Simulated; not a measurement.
# The cost of calculations on CHIO

CHIO (SMILES O[C]I) has 4 atoms, and is taken here as neutral and with spin multiplicity 1. A run at the CCSD(T)/def2-TZVPP level (126 basis functions) needed 13 s, on 1 thread of an Arm Neoverse V2. Every run below took under a minute.

Neighbour distances: C–I 2.23 Å, C–O 1.27 Å, O–H 0.98 Å. Single points, run with an electronic-structure code. Settings: core potential. Each run used 1 thread of an Arm Neoverse V2.
- PBE0 (def2-TZVPD, 145 functions; also forces): 3.9 s; energy −411.48296 hartree, HOMO–LUMO gap 4.98 eV, dipole 2.38 D
- CCSD(T) (def2-TZVPP, 126 functions; 6 frozen orbitals): 13 s; energy −410.81607 hartree, correlation energy −0.88551 hartree

No cost ratio is given, since the runs differ in settings.

Another geometry was used too. Neighbour distances: C–I 2.13 Å, C–O 1.25 Å, O–H 0.98 Å. Single point, run with an electronic-structure code. Settings: def2-SVP (59 functions); no search from other starts; core potential. r²SCAN-D4 took 1.0 s on 1 thread of an Arm Neoverse V2. Result: energy −411.50025 hartree.

The CCSD(T)/def2-TZVPP run was launched with `dft run input.yaml --threads 1 --pin off --max-ram 2610MiB --events-out events.jsonl --progress --plain --runs-dir runs`.

Each time is the wall time of a single run on a shared host, where other jobs can slow it. The times of the program are those of a development build of December 2026. Unless noted, its times include a search for a lower state from other starts. The results hold for the settings shown, and need not be converged.
